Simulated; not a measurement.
# How long does PBE0 take for SiSbNH4?

SiSbNH4 (SMILES N[SiH]=[SbH]) has 7 atoms, and is taken here as neutral and with spin multiplicity 3, which need not be its ground state. A run at the PBE0/def2-TZVPD level (172 basis functions) needed 23 s, on 1 thread of an AMD EPYC (Zen 3).

Neighbour distances include: Si–Sb 2.40 Å, Si–N 1.71 Å, Sb–H 1.73 Å, Si–H 1.49 Å. Single point, run with an electronic-structure code. Settings: def2-TZVPD (172 functions); unrestricted; core potential. PBE0 took 23 s on 1 thread of an AMD EPYC (Zen 3). Result: energy −586.69091 hartree.

Another geometry was used too. Neighbour distances include: Si–Sb 2.40 Å, Si–N 1.71 Å, Sb–H 1.70 Å, Si–H 1.46 Å. Single point, computed with an electronic-structure code. Settings: def2-SVP (78 functions); unrestricted; no search from other starts; core potential. r²SCAN-D4 took 9.0 s on 1 thread of an AMD EPYC (Zen 3). Result: energy −586.72422 hartree.

The PBE0/def2-TZVPD run was launched with `dft run input.yaml --threads 1 --pin off --max-ram 2610MiB --events-out events.jsonl --progress --plain --runs-dir runs`.

Each time is the wall time of a single run on a host shared with other jobs, which makes it rough. The times of the program are those of a development build of December 2026. Unless noted, its times include a search for a lower state from other starts. The results hold for the settings shown, and need not be converged.
